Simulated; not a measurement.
# YRh at 2 levels of theory: results, times and hardware

The system is a crystal of composition YRh. A run at the r²SCAN level (2 atoms, 16×16×16 k mesh) took 92 s, on 1 thread of an Intel Xeon Platinum 8259CL (Cascade Lake). Every run below took under five minutes.

Cell: 2 atoms, space group Pm-3m, edges of 3.432, 3.432 and 3.437 Å, angles of 90°, 20.24 Å³ per atom. Single points with forces, stress, bands on a path, DOS, Bader charges and populations, run with an electronic-structure code. Settings: a 16×16×16 k mesh; no spin polarisation. Each run used 1 thread of an Intel Xeon Platinum 8259CL (Cascade Lake).

| Method | Basis | Gap (eV) | Pressure (GPa) | Wall time | Notes |
| --- | --- | --- | --- | --- | --- |
| PBE | PAW, 420 eV | none | 0.0 | 45 s |  |
| r²SCAN | PAW, 500 eV | none | −1.7 | 92 s | also fields on a grid |

No cost ratio is given, since the runs differ in settings.

The r²SCAN run was launched with `dft run input.yaml --threads 1 --pin off --max-ram 2560MiB --backend cpu --events-out ev --progress --plain --runs-dir out`.

Each time is the wall time of a single run on a shared host, where other jobs can slow it. The times of the program are those of a development build of December 2026. The results hold for the settings shown, and need not be converged.
